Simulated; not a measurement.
# CHBrSi2 at 2 levels of theory: results, times and hardware

CHBrSi2 (SMILES C#[Si][Si]Br) has 5 atoms, and is taken here as neutral and with spin multiplicity 1. A run at the r²SCAN-D4/def2-SVP level (87 basis functions) needed 3.0 s, on 2 threads of an Intel Xeon at 2.5 GHz (Skylake/Cascade Lake). Every run below took under ten seconds.

Neighbour distances: Si–Br 2.43 Å, Si–Si 2.24 Å, Si–C 1.71 Å, C–H 1.08 Å. Single points, run with an electronic-structure code. Hardware for each run: 2 threads of an Intel Xeon at 2.5 GHz (Skylake/Cascade Lake).

| Method | Basis | Energy (hartree) | Wall time | Notes |
| --- | --- | --- | --- | --- |
| r²SCAN-D4 | def2-SVP (87 functions) | −3191.10168 | 3.0 s | no search from other starts |
| HF | STO-3G (42 functions) | −3153.62406 | 1.1 s |  |

No ratio is drawn from the two times, since the runs differ in settings.

The r²SCAN-D4/def2-SVP run was launched with `dft run input.yaml --threads 2 --pin off --max-ram 4350MiB --events-out events.jsonl --progress --plain --runs-dir runs`.

Times are wall-clock times, each measured once on a host shared with other jobs, which makes it rough. The times of the program are those of a development build of December 2026. Unless noted, its times include a search for a lower state from other starts. Results belong to these settings; their convergence is not shown here.
